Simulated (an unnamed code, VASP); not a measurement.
How long does HSE06 take for W?

The system is a crystal of composition W. A run at the HSE06 level (8 atoms, 4×4×4 k mesh) needed 13 s in the unnamed code, on 8 threads of an Intel Xeon 6975P-C (Granite Rapids).

Cell: 8 atoms, space group Pm-3n, edges of 5.032 Å, angles of 90°, 15.93 Å³ per atom. Single points with forces and stress, run with the unnamed code. Settings: no spin polarisation.

Method  Basis                         k mesh    Gap (eV)  Pressure (GPa)  Wall time  Hardware
PBEsol  PAW (an earlier set), 420 eV  12×12×12  none      0.2             7.8 s      4 threads, Intel Xeon Platinum 8488C (Sapphire Rapids)
r²SCAN  PAW (an earlier set), 500 eV  8×8×8     none      4.2             8.2 s      4 threads, Intel Xeon Platinum 8488C (Sapphire Rapids)
HSE06   PAW (an earlier set), 420 eV  4×4×4     none      1.9             13 s       8 threads, Intel Xeon 6975P-C (Granite Rapids)

No ratio to PBEsol is drawn for r²SCAN or HSE06, since the runs differ in hardware or settings.

Starting cell: 8 atoms, space group Pm-3n, edges of 5.083 Å, angles of 90°, 16.42 Å³ per atom. Relaxations of cell and atoms, run with VASP 6.6.1. Settings: plane waves to 600 eV with PAW (W_sv); a 5×5×5 k mesh; no spin polarisation.

Method  Relaxed volume (Å³/atom)  Gap (eV)
PBE     16.40                     none
r²SCAN  16.18                     none

The cell relaxes to 16.18 Å³ per atom with r²SCAN, against 16.40 with PBE.

The HSE06 run was launched with:
    dft run input.yaml --threads 8 --pin off --max-ram 22528MiB --backend cpu --events-out ev --progress --plain --runs-dir out

Times are wall-clock times, each measured once on a shared host, where other jobs can slow it. The unnamed code was a development build of December 2026, and later builds may differ in speed. Results belong to these settings; their convergence is not shown here.
